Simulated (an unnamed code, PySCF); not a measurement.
# Timings for C3H7FSi: r²SCAN, CCSD(T) and more

C3H7FSi (SMILES F[SiH2]C1CC1) has 12 atoms, and is taken here as neutral and with spin multiplicity 1. A run at the CCSD(T)/def2-SVP level (109 basis functions) finished in 11 s in the unnamed code, on 2 threads of an Arm Neoverse V1.

Neighbour distances include: Si–F 1.63 Å, Si–C 1.85 Å, C–C 1.49 to 1.52 Å, Si–H 1.49 Å. Single points, run with the unnamed code. Each one ran with 2 threads of an Arm Neoverse V1.
- MP2 (def2-TZVPP, 264 functions; 9 frozen orbitals): 6.6 s; energy −507.06794 hartree, correlation energy −0.88027 hartree
- CCSD(T) (def2-SVP, 109 functions; 9 frozen orbitals): 11 s; energy −506.59477 hartree, correlation energy −0.76998 hartree

No ratio is drawn from the two times, since the runs differ in settings.

Another geometry was used too. Neighbour distances include: Si–F 1.61 Å, Si–C 1.88 Å, C–C 1.49 to 1.51 Å, Si–H 1.46 Å. NMR calculation, computed with PySCF 2.14.0 (with in-house routines). Settings: pcSseg-1 (127 functions); density fitting; PBE0. Result: mean C shielding 185.2 ppm, mean H shielding 29.99 ppm, HOMO–LUMO gap 8.67 eV.

Neighbour distances include: Si–F 1.61 Å, Si–C 1.88 Å, C–C 1.49 to 1.51 Å, Si–H 1.46 Å. Single point, run with the unnamed code. Settings: def2-SVP (109 functions); no search from other starts. r²SCAN-D4 took 2.8 s on 2 threads of an Arm Neoverse V1. Result: energy −507.49123 hartree.

The CCSD(T)/def2-SVP run was launched with `dft run input.yaml --threads 2 --pin off --max-ram 4350MiB --events-out events.jsonl --progress --plain --runs-dir runs`.

Each time is the wall time of a single run on a host shared with other jobs, which makes it rough. The unnamed code was a development build of December 2026, and later builds may differ in speed. Unless noted, its times include a search for a lower state from other starts. Results belong to these settings; their convergence is not shown here.
